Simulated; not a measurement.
# What r²SCAN and CCSD(T) cost for CH2KN

CH2KN (SMILES [CH]1=[NH+][K-]1) has 5 atoms, and is taken here as neutral and with spin multiplicity 1. A run at the CCSD(T)/def2-TZVPP level (123 basis functions) took 19 s, on 1 thread of an Intel Xeon at 2.5 GHz (Skylake/Cascade Lake).

Neighbour distances include: K–N 2.52 Å, K–C 2.58 Å, C–N 1.30 Å, N–H 1.03 Å. Single points, computed with an electronic-structure code. Hardware for each run: 1 thread of an Intel Xeon at 2.5 GHz (Skylake/Cascade Lake).
- PBE0 (def2-TZVPD, 128 functions; also forces): 6.6 s; energy −693.68609 hartree, HOMO–LUMO gap 2.97 eV, dipole 6.59 D
- CCSD(T) (def2-TZVPP, 123 functions; 7 frozen orbitals): 19 s; energy −693.19759 hartree, correlation energy −0.57861 hartree

No ratio is drawn from the two times, since the runs differ in settings.

Another geometry was used too. Neighbour distances include: K–N 2.50 Å, K–C 2.52 Å, C–N 1.28 Å, N–H 1.04 Å. Single point, run with an electronic-structure code. Settings: def2-SVP (62 functions); no search from other starts. r²SCAN-D4 took 3.3 s on 1 thread of an Intel Xeon at 2.5 GHz (Skylake/Cascade Lake). Result: energy −693.69050 hartree.

The CCSD(T)/def2-TZVPP run was launched with `dft run input.yaml --threads 1 --pin off --max-ram 2610MiB --events-out events.jsonl --progress --plain --runs-dir runs`.

Times are wall-clock times, each measured once on a shared host, where other jobs can slow it. The times of the program are those of a development build of December 2026. Unless noted, its times include a search for a lower state from other starts. The results hold for the settings shown, and need not be converged.
